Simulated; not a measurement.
How long does CCSD(T) take for C6H4ClF?

C6H4ClF (SMILES C=C1C=C(Cl)C1=CF) has 12 atoms, and is taken here as neutral and with spin multiplicity 1. A run at the CCSD(T)/def2-SVP level (136 basis functions) needed 40 s, on 4 threads of an Arm Neoverse N1. Every run below took under a minute.

Neighbour distances: C–Cl 1.71 Å, C–F 1.34 Å, C–C 1.33 to 1.50 Å, C–H 1.09 Å. Single points, run with an electronic-structure code. Hardware for each run: 4 threads of an Arm Neoverse N1.

Method   Basis                       Energy (hartree)  Correlation energy (hartree)  Wall time  Notes
MP2      def2-TZVPP (315 functions)  −789.86587        −1.36613                      15 s       12 frozen orbitals
CCSD(T)  def2-SVP (136 functions)    −789.14198        −1.18137                      40 s       12 frozen orbitals

No cost ratio is given, since the runs differ in settings.

Another geometry was used too. Neighbour distances: C–Cl 1.69 Å, C–F 1.34 Å, C–C 1.32 to 1.50 Å, C–H 1.07 to 1.08 Å. Single point, computed with an electronic-structure code. Settings: def2-SVP (136 functions); no search from other starts. r²SCAN-D4 took 2.9 s on 4 threads of an Arm Neoverse N1. Result: energy −790.38250 hartree.

The CCSD(T)/def2-SVP run was launched with:
    dft run input.yaml --threads 4 --pin off --max-ram 7830MiB --events-out events.jsonl --progress --plain --runs-dir runs

Times are wall-clock times, each measured once on a shared host, where other jobs can slow it. The times of the program are those of a development build of December 2026. Unless noted, its times include a search for a lower state from other starts. The results hold for the settings shown, and need not be converged.
